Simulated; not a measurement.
# How long does r²SCAN take for CH2GaInS?

CH2GaInS has 6 atoms, and is taken here as neutral and with spin multiplicity 1. A run at the r²SCAN-D4/def2-SVP level (100 basis functions) took 3.3 s, on 1 thread of an Arm Neoverse V2.

Neighbour distances: In–S 2.48 Å, In–C 2.20 Å, Ga–S 2.24 Å, C–H 1.11 Å. Single points, computed with an electronic-structure code. Each one ran with 1 thread of an Arm Neoverse V2.

| Method | Basis | Energy (hartree) | HOMO–LUMO gap (eV) | Wall time | Notes |
| --- | --- | --- | --- | --- | --- |
| r²SCAN-D4 | def2-SVP (100 functions) | −2552.07228 | 2.25 | 3.3 s | no search from other starts; core potential |
| HF | STO-3G (61 functions) | −8015.32952 | – | 15 s |  |

No ratio is drawn from the two times, since the runs differ in settings.

The r²SCAN-D4/def2-SVP run was launched with `dft run input.yaml --threads 1 --pin off --max-ram 2610MiB --events-out events.jsonl --progress --plain --runs-dir runs`.

Times are wall-clock times, each measured once on a host shared with other jobs, which makes it rough. The times of the program are those of a development build of December 2026. Unless noted, its times include a search for a lower state from other starts. The results hold for the settings shown, and need not be converged.
